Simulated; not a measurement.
# The cost of calculations on Zr7O16

The system is a supercell of composition Zr7O16 with a charge of −4 per cell. A run at the HSE06 level (23 atoms, 1×1×1 shifted k mesh) finished in 17 s, on one NVIDIA H100 GPU and 2 threads of an AMD EPYC 7R13 (Zen 3), building on an earlier run. Every run below took under a minute.

Cell: 23 atoms, edges of 7.358 Å, angles of 121°, 121° and 88.2°, 12.05 Å³ per atom. Single points with forces, run with an electronic-structure code. Settings: a 1×1×1 shifted k mesh; no spin polarisation. Each one ran with one NVIDIA H100 GPU and 2 threads of an AMD EPYC 7R13 (Zen 3).
- PBE (plane waves to 550 eV with PAW (an earlier set)): 7.5 s; gap 4.22 eV, largest force 0.010 eV/Å
- r²SCAN (plane waves to 500 eV with PAW (an earlier set)): 11 s; gap 4.72 eV, largest force 0.147 eV/Å
- HSE06 (plane waves to 420 eV with PAW (an earlier set); started from an earlier run; also populations and analysis of states): 17 s; gap 5.87 eV, largest force 0.323 eV/Å

No ratio to PBE is drawn for r²SCAN or HSE06, since the runs differ in settings.

Each time is the wall time of a single run on a host shared with other jobs, which makes it rough. Other jobs may have used the GPU too. The times of the program are those of a development build of December 2026. Gaps lie between the cell's highest filled and lowest empty level on the k mesh. The 1×1×1 mesh is coarse, and a denser one would cost more. The results hold for the settings shown, and need not be converged.
